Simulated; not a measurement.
What PBE and CCSD(T) cost for C2H5NOSe

C2H5NOSe (SMILES NCOC=[Se]) has 10 atoms, and is taken here as neutral and with spin multiplicity 1. A run at the CCSD(T)/def2-TZVPP level (242 basis functions) needed 3.7 min, on 4 threads of an Arm Neoverse V1. Every run below took under five minutes.

Neighbour distances include: C–Se 1.77 Å, C–O 1.31 to 1.47 Å, C–N 1.40 Å, N–H 1.01 Å. Single points, run with an electronic-structure code. Hardware for each run: 4 threads of an Arm Neoverse V1.

Method     Basis                       Energy (hartree)  Correlation energy (hartree)  HOMO–LUMO gap (eV)  Dipole (D)  Wall time  Notes
PBE-D4     def2-TZVPP (242 functions)  −2610.21912       –                             2.60                3.23        2.6 s      also forces
r²SCAN-D4  def2-TZVPP (242 functions)  −2610.69227       –                             2.92                3.35        5.0 s      also forces
PBE0-D4    def2-TZVPP (242 functions)  −2610.29859       –                             4.62                –           3.2 s
ωB97M-V    def2-TZVPP (242 functions)  −2610.59926       –                             8.88                3.19        12 s       also forces
ωB97X-V    def2-TZVPP (242 functions)  −2610.52402       –                             9.06                –           8.0 s
B2PLYP     def2-TZVPP (242 functions)  −2610.27475       –                             –                   –           6.5 s      13 frozen orbitals
MP2        def2-QZVPP (467 functions)  −2609.32202       −1.40655                      –                   –           28 s       13 frozen orbitals
CCSD(T)    def2-TZVPP (242 functions)  −2608.97442       −1.11588                      –                   –           3.7 min    13 frozen orbitals

With matching settings and hardware, r²SCAN-D4/def2-TZVPP took about 2.0 times as long as PBE-D4/def2-TZVPP, and ωB97M-V/def2-TZVPP about 4.5 times. No ratio to PBE-D4/def2-TZVPP is drawn for the other higher levels, since the runs differ in settings.

The CCSD(T)/def2-TZVPP run was launched with:
    dft run in.yaml --threads 4 --pin off --events-out ev --progress --plain --max-ram 10444MiB

Times are wall-clock times, each measured once on a shared host, where other jobs can slow it. The program was a development build of December 2026, and later builds may differ in speed. Unless noted, its times include a search for a lower state from other starts. The results hold for the settings shown, and need not be converged.
